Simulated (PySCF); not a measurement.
# Timings for C4H8F2Si: CAM-B3LYP and PBE0

C4H8F2Si (SMILES FC1CC[SiH2]C1F) has 15 atoms, and is taken here as neutral and with spin multiplicity 1. An NMR calculation at the PBE0/pcSseg-1 level (166 basis functions) finished in 37 s in PySCF, on 1 thread of an Arm Neoverse N1.

Neighbour distances include: Si–C 1.90 to 1.92 Å, C–F 1.38 to 1.39 Å, C–C 1.52 to 1.54 Å, Si–H 1.49 Å. TDDFT calculation with polarisability, computed with PySCF 2.14.0 (with in-house routines). Settings: def2-SVPD (214 functions); density fitting; continuum solvent, chloroform. CAM-B3LYP (6 singlets) took 78 s on 1 thread of an Arm Neoverse N1. Result: lowest singlet excitation 7.43 eV, HOMO–LUMO gap 10.86 eV.

The geometry is the same as above. NMR calculation, computed with PySCF 2.14.0 (with in-house routines). Settings: pcSseg-1 (166 functions); density fitting; continuum solvent, water. PBE0 took 37 s on 1 thread of an Arm Neoverse N1. Result: mean C shielding 129.5 ppm, mean H shielding 28.13 ppm, HOMO–LUMO gap 8.93 eV.

Each time is the wall time of a single run on a host shared with other jobs, which makes it rough. The results hold for the settings shown, and need not be converged.
